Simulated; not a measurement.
# How long does RPA@PBE take for CH6B7NS?

CH6B7NS has 16 atoms, and is taken here with a charge of −2 and with spin multiplicity 1. A run at the RPA@PBE/def2-SVPD level (255 basis functions) took 20 s, on 4 threads of an Intel Xeon at 2.5 GHz, building on an earlier run. Every run below took under a minute.

Neighbour distances include: C–S 1.64 Å, C–N 1.19 Å, B–N 1.49 Å, B–B 1.67 to 1.83 Å. Single points, computed with an electronic-structure code. Settings: no search from other starts. Each run used 4 threads of an Intel Xeon at 2.5 GHz.

| Method | Basis | Energy (hartree) | Correlation energy (hartree) | HOMO–LUMO gap (eV) | Wall time | Notes |
| --- | --- | --- | --- | --- | --- | --- |
| PBE-D4 | def2-SVPD (255 functions) | −667.88002 | – | 2.82 | 8.0 s | started from an earlier run |
| r²SCAN-D4 | def2-TZVPD (433 functions) | −668.63318 | – | 2.52 | 24 s | started from an earlier run |
| HF | STO-3G (60 functions) | −658.17719 | – | 13.60 | 0.76 s |  |
| B3LYP-D4 | def2-TZVPD (433 functions) | −668.87231 | – | 2.92 | 33 s | started from an earlier run |
| PBE0-D4 | def2-SVPD (255 functions) | −667.95205 | – | 4.37 | 11 s | started from an earlier run |
| MP2 | def2-SVPD (255 functions) | −666.95431 | −1.15797 | – | 16 s | 14 frozen orbitals; started from an earlier run |
| RPA@PBE | def2-SVPD (255 functions) | −667.55263 | −1.82654 | – | 20 s | 14 frozen orbitals; started from an earlier run |

No ratio to PBE-D4/def2-SVPD is drawn for the higher levels, because of different settings or a start from an earlier run. The highest filled level lies above zero in at least one run, where the extra charge is then held only by the finite basis.

The RPA@PBE/def2-SVPD run was launched with `dft run in.yaml --threads 4 --pin off --events-out ev --progress --plain --max-ram 4787MiB`.

Times are wall-clock times, each measured once on a host shared with other jobs, which makes it rough. The times of the program are those of a development build of December 2026. The results hold for the settings shown, and need not be converged.
